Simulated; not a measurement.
# Si2NH6SOCl at 2 levels of theory: results, times and hardware

Si2NH6SOCl (SMILES N[SiH](O)[SiH](S)Cl) has 12 atoms, and is taken here as neutral and with spin multiplicity 1. A geometry optimisation at the PBE0-D4/def2-SVP level (130 basis functions) took 2.5 min, on 2 threads of an Intel Xeon Platinum 8488C (Sapphire Rapids). Every run below took under five minutes.

Neighbour distances at the start include: Si–Cl 2.02 Å, Si–S 2.21 Å, Si–Si 2.39 Å, Si–O 1.63 Å. Geometry optimisation, run with an electronic-structure code. Settings: def2-SVP (130 functions). PBE0-D4 took 2.5 min on 2 threads of an Intel Xeon Platinum 8488C (Sapphire Rapids). Result: energy −1569.90255 hartree, dipole 2.08 D.

Neighbour distances at the start include: Si–Cl 2.02 Å, Si–S 2.21 Å, Si–Si 2.39 Å, Si–O 1.63 Å. Geometry optimisation, computed with an electronic-structure code. Settings: def2-SVP (130 functions). B3LYP took 1.9 min on 2 threads of an Intel Xeon 6975P-C (Granite Rapids). Result: energy −1570.62925 hartree, dipole 2.14 D.

The PBE0-D4 run was launched with `dft run input.yaml --threads 2 --pin off --max-ram 3072MiB --backend cpu --events-out ev --progress --plain --runs-dir out`.

Times are wall-clock times, each measured once on a shared host, where other jobs can slow it. The program was a development build of December 2026, and later builds may differ in speed. Unless noted, its times include a search for a lower state from other starts. Results belong to these settings; their convergence is not shown here.
